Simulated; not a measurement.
# How long does PBE0 take for Be7H24O7?

Be7H24O7 has 38 atoms, and is taken here with a charge of −1 and with spin multiplicity 2. A run at the PBE0-D4/def2-SVP level (281 basis functions) needed 32 s, on 4 threads of an AMD EPYC 7B13 (Zen 3). Every run below took under a minute.

Neighbour distances include: Be–O 1.61 to 1.91 Å, Be–Be 2.22 to 2.24 Å, O–H 0.97 to 1.07 Å, Be–H 1.36 to 1.56 Å. No bond of normal length joins Be7H20O7, H, H2 and H, which come within 0.80 Å. Single points, run with an electronic-structure code. Settings: def2-SVP (281 functions); unrestricted; no search from other starts. Each one ran with 4 threads of an AMD EPYC 7B13 (Zen 3).

| Method | Energy (hartree) | Wall time | Notes |
| --- | --- | --- | --- |
| BLYP-D4 | −643.92925 | 14 s | started from an earlier run |
| PBE-D4 | −643.25876 | 16 s | started from an earlier run |
| PBE0-D4 | −643.31393 | 32 s |  |

No ratio to PBE-D4 is drawn for PBE0-D4, since the runs differ in settings. The highest filled level lies above zero in at least one run, where the extra charge is then held only by the finite basis.

The PBE0-D4 run was launched with `dft run in.yaml --threads 4 --pin off --events-out ev --progress --plain --max-ram 6963MiB`.

Times are wall-clock times, each measured once on a shared host, where other jobs can slow it. The times of the program are those of a development build of December 2026. The results hold for the settings shown, and need not be converged.
